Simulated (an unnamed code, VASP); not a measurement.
# Ca2PtS3: results and run times by method

The system is a crystal of composition Ca2PtS3. A relaxation of cell and atoms at the r²SCAN+rVV10 level (6 atoms, 6×6×4 k mesh) finished in 38 min in VASP, with 1 MPI rank on an Intel Xeon.

Starting cell: 6 atoms, space group P-6m2, edges of 4.218, 4.218 and 7.420 Å, angles of 90°, 90° and 120°, 19.05 Å³ per atom. Relaxation of cell and atoms, run with VASP 6.6.1. Settings: plane waves to 550 eV with PAW (Ca_sv, Pt, S); a 6×6×4 k mesh; no spin polarisation. r²SCAN+rVV10 took 38 min with 1 MPI rank on an Intel Xeon. Result: relaxed volume 19.49 Å³/atom, no gap.

The time of r²SCAN+rVV10 includes a first relaxation with PBE, which took 7.5 min.

Starting cell: 6 atoms, space group P1, edges of 4.244, 4.266 and 7.367 Å, angles of 89.3°, 90.6° and 120.1°, 19.24 Å³ per atom. Relaxation of cell and atoms, computed with the unnamed code. Settings: plane waves to 420 eV with PAW; a 6×6×2 k mesh; no spin polarisation; PBEsol. Result: relaxed volume 20.92 Å³/atom, gap 0.46 eV.

Each step of the r²SCAN+rVV10 run was launched with `mpirun -np 1 vasp_std > vasp.out`.

Each time is the wall time of a single run on a shared host, where other jobs can slow it. The unnamed code was a development build of December 2026. Gaps are read on the k mesh, which can miss the band edges. Results belong to these settings; their convergence is not shown here.
